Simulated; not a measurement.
The cost of calculations on Pd2H

Pd2H has 3 atoms, and is taken here with a charge of −1 and with spin multiplicity 3, which need not be its ground state. A run at the CCSD(T)/def2-TZVPPD level (129 basis functions) needed 52 s, on 4 threads of an Arm Neoverse V2, building on an earlier run. Every run below took under a minute.

Neighbour distances: Pd–Pd 2.47 Å, Pd–H 1.56 Å. Single points, run with an electronic-structure code. Settings: unrestricted; no search from other starts. Each run used 4 threads of an Arm Neoverse V2.

Method      Basis                        Energy (hartree)  Correlation energy (hartree)  Wall time  Notes
LDA         def2-TZVPD (89 functions)    −255.98467        –                             1.1 s      core potential; started from an earlier run
PBE-D4      def2-TZVPD (89 functions)    −256.47515        –                             2.2 s      core potential; started from an earlier run
r²SCAN-D4   def2-TZVPD (89 functions)    −256.50995        –                             5.0 s      core potential; started from an earlier run
HF          STO-3G (55 functions)        −9779.12516       –                             3.4 s
B3LYP-D4    def2-TZVPD (89 functions)    −256.52418        –                             3.1 s      core potential; started from an earlier run
HSE06-D4    def2-TZVPD (89 functions)    −256.39169        –                             3.0 s      core potential; started from an earlier run
r²SCANh-D4  def2-TZVPD (89 functions)    −256.46525        –                             6.0 s      core potential; started from an earlier run
B2PLYP      def2-TZVPD (89 functions)    −256.11415        –                             2.9 s      no frozen orbitals; core potential; started from an earlier run
MP2         def2-TZVPD (89 functions)    −255.59615        −0.96370                      1.4 s      no frozen orbitals; core potential; started from an earlier run
RPA@PBE     def2-TZVPD (89 functions)    −255.91954        −1.38034                      1.9 s      no frozen orbitals; core potential; started from an earlier run
CCSD(T)     def2-TZVPPD (129 functions)  −255.97393        −1.33664                      52 s       no frozen orbitals; core potential; started from an earlier run

No ratio to PBE-D4/def2-TZVPD is drawn for the higher levels, because of different settings or a start from an earlier run. The highest filled level lies above zero in at least one run, where the extra charge is then held only by the finite basis. ⟨S²⟩ of the unrestricted determinant reaches 3.97, against 2.00 for a pure spin state. The T1 diagnostic reaches 0.062, so coupled cluster is less dependable here than usual.

The CCSD(T)/def2-TZVPPD run was launched with:
    dft run in.yaml --threads 4 --pin off --events-out ev --progress --plain --max-ram 3916MiB

Each time is the wall time of a single run on a shared host, where other jobs can slow it. The times of the program are those of a development build of December 2026. Results belong to these settings; their convergence is not shown here.
